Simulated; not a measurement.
# Ga12Sb3As9 at 2 levels of theory: results, times and hardware

The system is an interface cell of composition Ga12Sb3As9. A run at the HSE06+SOC level (24 atoms, 4×4×1 k mesh) needed 2.4 min, on one NVIDIA GB200 GPU and 8 threads of an Arm Neoverse V2. Every run below took under five minutes.

Cell: 24 atoms, edges of 4.002, 4.002 and 40.456 Å, angles of 90°, 90° and 120°. Single point with forces, populations and analysis of states, run with an electronic-structure code. Settings: plane waves to 420 eV with PAW; a 4×4×1 k mesh; noncollinear spin. HSE06+SOC took 2.4 min on one NVIDIA GB200 GPU and 8 threads of an Arm Neoverse V2. Result: no gap, largest force 0.103 eV/Å.

Another structure of this composition, at the start: 24 atoms, edges of 4.002, 4.002 and 40.588 Å, angles of 90°, 90° and 120°. Relaxation of the atoms and part of the cell, run with an electronic-structure code. Further output: populations. Settings: plane waves to 420 eV with PAW; a 6×6×1 k mesh; no spin polarisation. PBEsol took 5.5 s on one NVIDIA GB200 GPU and 8 threads of an Arm Neoverse V2. Result: no gap.

The HSE06+SOC run was launched with `dft run in.yaml --threads 8 --pin off --max-ram 118750MiB --runs-dir r --events-out ev --progress --plain --backend cuda --devices 0, --max-vram 170GiB`.

Times are wall-clock times, each measured once on a shared host, where other jobs can slow it. Other jobs may have used the GPU too. The times of the program are those of a development build of December 2026. With spin, its times can include a search for a lower state. The 4×4×1 mesh is coarse, and a denser one would cost more. The results hold for the settings shown, and need not be converged.
